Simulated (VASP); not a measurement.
# The cost of calculations on CmN2

The system is a crystal of composition CmN2. A run at the HSE06 level (3 atoms, 6×6×6 k mesh) took 76 min in VASP, with 4 MPI ranks on an AMD EPYC 7R13 (Zen 3).

Cell: 3 atoms, space group Fm-3m, edges of 4.156 Å, angles of 60°, 16.92 Å³ per atom. Single points, computed with VASP 6.6.1.

| Method | Basis | k mesh | Gap (eV) | Pressure (GPa) | Net moment (μB) | Wall time | Hardware | Notes |
| --- | --- | --- | --- | --- | --- | --- | --- | --- |
| PBE+U | PAW (Cm, N), 600 eV | 8×8×8 | none | −24.9 | – | 1.7 min | 1 MPI rank, Intel Xeon | U = 4 eV on Cm; no spin polarisation |
| PBEsol | PAW (Cm, N), 600 eV | 10×10×10 | none | −25.8 | 4.00 | 4.0 min | 1 MPI rank, Intel Xeon | spin-polarised; also populations |
| HSE06 | PAW (Cm, N), 520 eV | 6×6×6 | none | −16.7 | 4.00 | 76 min | 4 MPI ranks, AMD EPYC 7R13 (Zen 3) | spin-polarised; also populations and fields on a grid |

No ratio to PBE+U is drawn for HSE06, since the runs differ in hardware and settings. The time of HSE06 includes a first step with PBE, which took 27 s.

Each step of the HSE06 run was launched with `mpirun -np 4 vasp_std > vasp.out`.

Each time is the wall time of a single run on a host shared with other jobs, which makes it rough. Some runs may not have reached the lowest state. The results hold for the settings shown, and need not be converged.
